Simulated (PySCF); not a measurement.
# The cost of calculations on C6H15N

C6H15N (SMILES CNCCC(C)C) has 22 atoms, and is taken here as neutral and with spin multiplicity 1. An NMR calculation at the PBE0/pcSseg-1 level (194 basis functions) needed 62 s in PySCF, on 1 thread of an Arm Neoverse N1. Every run below took under five minutes.

Neighbour distances: C–N 1.45 Å, C–C 1.53 to 1.54 Å, N–H 1.02 Å, C–H 1.09 to 1.10 Å. NMR calculations with field gradients, computed with PySCF 2.14.0 (with in-house routines). Settings: density fitting.
- BHandHLYP (ANO-RCC-VDZP, 173 functions; continuum solvent, chloroform): 59 s on 1 thread of an Arm Neoverse V2; mean C shielding 155.7 ppm, mean H shielding 30.47 ppm, HOMO–LUMO gap 8.44 eV
- PBE0 (pcSseg-1, 194 functions; also fields on a grid): 62 s on 1 thread of an Arm Neoverse N1; mean C shielding 150.6 ppm, mean H shielding 30.23 ppm, HOMO–LUMO gap 7.56 eV
- X3LYP (ANO-RCC-VDZP, 173 functions): 47 s on 1 thread of an Arm Neoverse V2; mean C shielding 149.5 ppm, mean H shielding 30.34 ppm, HOMO–LUMO gap 5.98 eV

No ratio to BHandHLYP/ANO-RCC-VDZP is drawn for PBE0/pcSseg-1 or X3LYP/ANO-RCC-VDZP, since the runs differ in hardware or settings.

Each time is the wall time of a single run on a shared host, where other jobs can slow it. The results hold for the settings shown, and need not be converged.
